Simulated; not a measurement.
# SiH6OCl: results and run times by method

SiH6OCl (SMILES [OH3+].[SiH3]Cl) has 9 atoms, and is taken here with a charge of +1 and with spin multiplicity 1. A run at the CCSD(T)/def2-TZVPPD level (241 basis functions) took 64 s, on 4 threads of an Arm Neoverse V1. Every run below took under five minutes.

Neighbour distances: Si–Cl 2.15 Å, Si–H 1.47 Å, O–H 0.97 to 1.07 Å. No bond of normal length joins H3O and SiH3Cl, which come within 1.76 Å. Single points, run with an electronic-structure code. Hardware for each run: 4 threads of an Arm Neoverse V1.

| Method | Basis | Energy (hartree) | Correlation energy (hartree) | Wall time | Notes |
| --- | --- | --- | --- | --- | --- |
| BLYP-D4 | def2-TZVPPD (241 functions) | −828.31134 | – | 2.0 s |  |
| PBE-D4 | def2-TZVPPD (241 functions) | −827.90678 | – | 1.8 s |  |
| B97M-V | def2-TZVPPD (241 functions) | −828.10816 | – | 7.0 s |  |
| r²SCAN-D4 | def2-TZVPPD (241 functions) | −828.23428 | – | 3.5 s |  |
| HF | STO-3G (29 functions) | −817.35165 | – | 0.10 s |  |
| B3LYP-D4 | def2-TZVPPD (241 functions) | −828.38124 | – | 2.6 s |  |
| HSE06-D4 | def2-TZVPPD (241 functions) | −827.95819 | – | 2.5 s |  |
| ωB97M-V | def2-TZVPPD (241 functions) | −828.24319 | – | 7.0 s |  |
| B2PLYP | def2-TZVPPD (241 functions) | −828.02637 | – | 4.2 s | 11 frozen orbitals |
| MP2 | def2-QZVPPD (419 functions) | −827.27549 | −0.63680 | 13 s | 11 frozen orbitals |
| CCSD(T) | def2-TZVPPD (241 functions) | −827.26911 | −0.65534 | 64 s | 11 frozen orbitals |

At the same numerical settings on the same kind of machine, ωB97M-V/def2-TZVPPD took about 3.9 times as long as PBE-D4/def2-TZVPPD, B2PLYP/def2-TZVPPD about 2.3 times and CCSD(T)/def2-TZVPPD about 36 times. No ratio to PBE-D4/def2-TZVPPD is drawn for MP2/def2-QZVPPD, since the runs differ in settings.

The CCSD(T)/def2-TZVPPD run was launched with `dft run in.yaml --threads 4 --pin off --events-out ev --progress --plain --max-ram 9574MiB`.

Times are wall-clock times, each measured once on a shared host, where other jobs can slow it. The times of the program are those of a development build of December 2026. Unless noted, its times include a search for a lower state from other starts. Results belong to these settings; their convergence is not shown here.
